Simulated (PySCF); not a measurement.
# How long does PBE0 take for C5H2FNO?

C5H2FNO (SMILES N#CC1=CC(F)C1=O) has 10 atoms, and is taken here as neutral and with spin multiplicity 1. A run at the PBE0/def2-SVP level (122 basis functions) needed 13 s in PySCF, on 1 thread of an Intel Xeon at 2.5 GHz.

Neighbour distances include: C–F 1.37 Å, C–O 1.19 Å, C–N 1.15 Å, C–C 1.35 to 1.56 Å. NMR calculation, computed with PySCF 2.14.0 (with in-house routines). Settings: pcSseg-1 (146 functions); density fitting; continuum solvent, cyclohexane. ωB97X-D took 44 s on 1 thread of an Intel Xeon at 2.5 GHz. Result: mean C shielding 40.3 ppm, mean H shielding 24.08 ppm, HOMO–LUMO gap 9.11 eV.

The geometry is the same as above. Single point, computed with PySCF 2.14.0 (with in-house routines). Settings: def2-SVP (122 functions); density fitting; continuum solvent, cyclohexane. PBE0 took 13 s on 1 thread of an Intel Xeon at 2.5 GHz. Result: energy −420.69078 hartree, HOMO–LUMO gap 5.38 eV, dipole 4.60 D.

Each time is the wall time of a single run on a host shared with other jobs, which makes it rough. The results hold for the settings shown, and need not be converged.
